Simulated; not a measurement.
# YAl15N16: results and run times by method

The system is a supercell of composition YAl15N16. A run at the HSE06 level (32 atoms, 1×1×1 shifted k mesh) finished in 13 s, on one NVIDIA H100 GPU and 4 threads of an AMD EPYC 7R13 (Zen 3).

Cell: 32 atoms, edges of 6.228, 6.228 and 9.967 Å, angles of 90°, 90° and 120°, 10.46 Å³ per atom. Single points with forces, populations and analysis of states, run with an electronic-structure code. Settings: a 1×1×1 shifted k mesh; no spin polarisation; symmetry off.

| Method | Basis | Gap (eV) | Largest force (eV/Å) | Wall time | Hardware |
| --- | --- | --- | --- | --- | --- |
| r²SCAN | PAW, 500 eV | 5.36 | 0.167 | 7.9 s | 4 threads, AMD EPYC 7R13 (Zen 3) |
| HSE06 | PAW, 420 eV | 6.21 | 0.153 | 13 s | 1 × NVIDIA H100 + 4 threads, AMD EPYC 7R13 (Zen 3) |

No ratio is drawn from the two times, since the runs differ in hardware and settings.

The HSE06 run was launched with `dft run in.yaml --threads 4 --pin off --max-ram 42750MiB --runs-dir r --events-out ev --progress --plain --backend cuda --devices 0, --max-vram 37GiB`.

Each time is the wall time of a single run on a host shared with other jobs, which makes it rough. Other jobs may have used the GPU too. The program was a development build of December 2026, and later builds may differ in speed. Gaps lie between the cell's highest filled and lowest empty level on the k mesh. The 1×1×1 mesh is coarse, and a denser one would cost more. Results belong to these settings; their convergence is not shown here.
